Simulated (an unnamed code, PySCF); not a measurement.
# CH6BNO2: results and run times by method

CH6BNO2 (SMILES NCB(O)O) has 11 atoms, and is taken here as neutral and with spin multiplicity 1. A run at the CCSD(T)/def2-TZVPP level (239 basis functions) finished in 34 s in the unnamed code, on 4 threads of an AMD EPYC 9B45 (Zen 5).

Neighbour distances include: C–N 1.47 Å, B–O 1.36 Å, B–C 1.58 Å, O–H 0.96 to 0.97 Å. Single points, computed with the unnamed code. Hardware for each run: 4 threads of an AMD EPYC 9B45 (Zen 5).

| Method | Basis | Energy (hartree) | Correlation energy (hartree) | HOMO–LUMO gap (eV) | Dipole (D) | Wall time | Notes |
| --- | --- | --- | --- | --- | --- | --- | --- |
| PBE-D4 | def2-TZVPP (239 functions) | −271.68291 | – | 5.62 | 1.63 | 0.85 s | also forces |
| r²SCAN-D4 | def2-TZVPP (239 functions) | −271.85549 | – | 6.58 | 1.66 | 1.3 s | also forces |
| B3LYP-D4 | def2-TZVPP (239 functions) | −272.02045 | – | 7.35 | 1.68 | 1.3 s | also forces |
| PBE0-D4 | def2-TZVPP (239 functions) | −271.69810 | – | 7.93 | – | 0.85 s |  |
| ωB97X-V | def2-TZVPP (239 functions) | −271.91373 | – | 12.25 | – | 2.1 s |  |
| B2PLYP | def2-TZVPP (239 functions) | −271.79900 | – | – | – | 1.6 s | 5 frozen orbitals |
| MP2 | def2-QZVPP (465 functions) | −271.50801 | −1.03933 | – | – | 6.5 s | 5 frozen orbitals |
| CCSD(T) | def2-TZVPP (239 functions) | −271.48623 | −1.03050 | – | – | 34 s | 5 frozen orbitals |

At the same numerical settings on the same kind of machine, B2PLYP/def2-TZVPP took about 0.77 times as long as ωB97X-V/def2-TZVPP, and CCSD(T)/def2-TZVPP about 16 times. A ratio under one can come from fewer iterations or a quieter host. No ratio to ωB97X-V/def2-TZVPP is drawn for MP2/def2-QZVPP, since the runs differ in settings.

Another geometry was used too. Neighbour distances include: C–N 1.46 Å, B–O 1.36 to 1.37 Å, B–C 1.58 Å, O–H 0.96 Å. NMR calculations, computed with PySCF 2.14.0 (with in-house routines). Settings: pcSseg-2 (264 functions); density fitting. Hardware for each run: 1 thread of an Arm Neoverse V1.

| Method | Mean C shielding (ppm) | Mean H shielding (ppm) | HOMO–LUMO gap (eV) |
| --- | --- | --- | --- |
| PBE | 144.3 | 29.22 | 4.54 |
| PBE0 | 151.2 | 29.32 | 6.80 |

The CCSD(T)/def2-TZVPP run was launched with `dft run in.yaml --threads 4 --pin off --events-out ev --progress --plain --max-ram 10444MiB`.

Times are wall-clock times, each measured once on a shared host, where other jobs can slow it. The unnamed code was a development build of December 2026, and later builds may differ in speed. Unless noted, its times include a search for a lower state from other starts. The results hold for the settings shown, and need not be converged.
